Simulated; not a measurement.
What LDA and CCSD(T) cost for Au4H3

Au4H3 has 7 atoms, and is taken here with a charge of +1 and with spin multiplicity 1. A run at the CCSD(T)/def2-SVP level (143 basis functions) took 2.6 min, on 4 threads of an Arm Neoverse V2, building on an earlier run. Every run below took under five minutes.

Neighbour distances: Au–Au 2.58 to 2.79 Å, Au–H 1.64 to 1.79 Å. Single points, computed with an electronic-structure code. Settings: no search from other starts; core potential; started from an earlier run. Hardware for each run: 4 threads of an Arm Neoverse V2.

Method     Basis                      Energy (hartree)  Correlation energy (hartree)  HOMO–LUMO gap (eV)  Wall time  Notes
LDA        def2-TZVP (178 functions)  −543.76888        –                             2.54                1.4 s
BLYP-D4    def2-TZVP (178 functions)  −544.50375        –                             2.54                3.2 s
r²SCAN-D4  def2-TZVP (178 functions)  −544.79719        –                             3.01                6.0 s
PBE0-D4    def2-TZVP (178 functions)  −544.54069        –                             4.62                3.7 s
CCSD(T)    def2-SVP (143 functions)   −542.11951        −1.43359                      –                   2.6 min    no frozen orbitals

No ratio to LDA/def2-TZVP is drawn for r²SCAN-D4/def2-TZVP, PBE0-D4/def2-TZVP or CCSD(T)/def2-SVP, because of different settings or a start from an earlier run.

The CCSD(T)/def2-SVP run was launched with:
    dft run in.yaml --threads 4 --pin off --events-out ev --progress --plain --max-ram 3916MiB

Times are wall-clock times, each measured once on a shared host, where other jobs can slow it. The times of the program are those of a development build of December 2026. Results belong to these settings; their convergence is not shown here.
